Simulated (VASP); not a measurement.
# How long does r²SCAN take for Cu3Ga?

The system is a crystal of composition Cu3Ga. A relaxation of cell and atoms at the r²SCAN level (4 atoms, 12×12×12 k mesh) took 12 min in VASP, with 1 MPI rank on an Intel Xeon.

Starting cell: 4 atoms, space group Pm-3m, edges of 3.645 Å, angles of 90°, 12.11 Å³ per atom. Relaxations of cell and atoms, run with VASP 6.6.1. Settings: plane waves to 600 eV with PAW (Cu, Ga_d); no spin polarisation. Each run used 1 MPI rank on an Intel Xeon.

| Method | k mesh | Relaxed volume (Å³/atom) | Gap (eV) | Wall time |
| --- | --- | --- | --- | --- |
| PBEsol | 13×13×13 | 12.05 | none | 2.7 min |
| r²SCAN | 12×12×12 | 12.18 | none | 12 min |

No ratio is drawn from the two times, since the runs differ in settings. The time of r²SCAN includes a first step with PBE, which took 83 s.

Each step of the r²SCAN run was launched with `mpirun -np 1 vasp_std > vasp.out`.

Each time is the wall time of a single run on a shared host, where other jobs can slow it. The results hold for the settings shown, and need not be converged.
